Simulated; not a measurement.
CH2AlGaN at 3 levels of theory: results, times and hardware

CH2AlGaN (SMILES [AlH2][C][N][Ga]) has 6 atoms, and is taken here as neutral and with spin multiplicity 2. A run at the CCSD(T)/def2-SVP level (88 basis functions) needed 15 s, on 2 threads of an Intel Xeon Platinum 8259CL (Cascade Lake). Every run below took under a minute.

Neighbour distances: Ga–N 1.97 Å, Al–C 1.93 Å, C–N 1.19 Å, Al–H 1.58 Å. Single points, run with an electronic-structure code. Settings: unrestricted. Each run used 2 threads of an Intel Xeon Platinum 8259CL (Cascade Lake).

Method   Basis                       Energy (hartree)  Correlation energy (hartree)  Wall time  Notes
MP2      def2-TZVPP (180 functions)  −2259.27769       −0.60815                      22 s       16 frozen orbitals
CCSD(T)  def2-SVP (88 functions)     −2258.79474       −0.56911                      15 s       16 frozen orbitals

No ratio is drawn from the two times, since the runs differ in settings.

Another geometry was used too. Neighbour distances: Ga–N 2.05 Å, Al–C 2.00 Å, C–N 1.21 Å, Al–H 1.55 to 1.60 Å. Single point, run with an electronic-structure code. Settings: def2-SVP (88 functions); unrestricted; no search from other starts. r²SCAN-D4 took 2.6 s on 2 threads of an Intel Xeon Platinum 8259CL (Cascade Lake). Result: energy −2260.78988 hartree.

The CCSD(T)/def2-SVP run was launched with:
    dft run input.yaml --threads 2 --pin off --max-ram 4350MiB --events-out events.jsonl --progress --plain --runs-dir runs

Times are wall-clock times, each measured once on a shared host, where other jobs can slow it. The program was a development build of December 2026, and later builds may differ in speed. Unless noted, its times include a search for a lower state from other starts. The results hold for the settings shown, and need not be converged.
